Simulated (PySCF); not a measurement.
The cost of calculations on C2H4I

C2H4I (SMILES C[CH-]I) has 7 atoms, and is taken here with a charge of −1 and with spin multiplicity 1. A run at the B3LYP-D3(BJ)/ma-def2-TZVP level (148 basis functions) took 7.5 s in PySCF, on 1 thread of an Arm Neoverse N1. Every run below took under a minute.

Neighbour distances: C–I 2.31 Å, C–C 1.52 Å, C–H 1.11 to 1.12 Å. Single points, run with PySCF 2.14.0 (with in-house routines). Settings: ma-def2-TZVP (148 functions); density fitting; core potential. Each run used 1 thread of an Arm Neoverse N1.

Method            Energy (hartree)  HOMO–LUMO gap (eV)  Wall time
OPBE              −376.70882        1.63                15 s
PBE-D3(BJ)        −376.20923        1.74                15 s
M06-L             −376.47921        2.22                23 s
HF                −374.69671        7.02                2.6 s
B3LYP-D3(BJ)      −376.43924        2.94                7.5 s
CAM-B3LYP-D3(BJ)  −376.28474        4.94                8.5 s
LC-ωPBE           −376.30461        6.69                16 s

On like hardware and at like settings, B3LYP-D3(BJ) took about 0.51 times as long as PBE-D3(BJ). A ratio under one can come from fewer iterations or a quieter host. No ratio to PBE-D3(BJ) is drawn for M06-L, since the runs differ in settings. The highest filled level lies above zero in at least one run, where the extra charge is then held only by the finite basis.

Times are wall-clock times, each measured once on a host shared with other jobs, which makes it rough. Results belong to these settings; their convergence is not shown here.
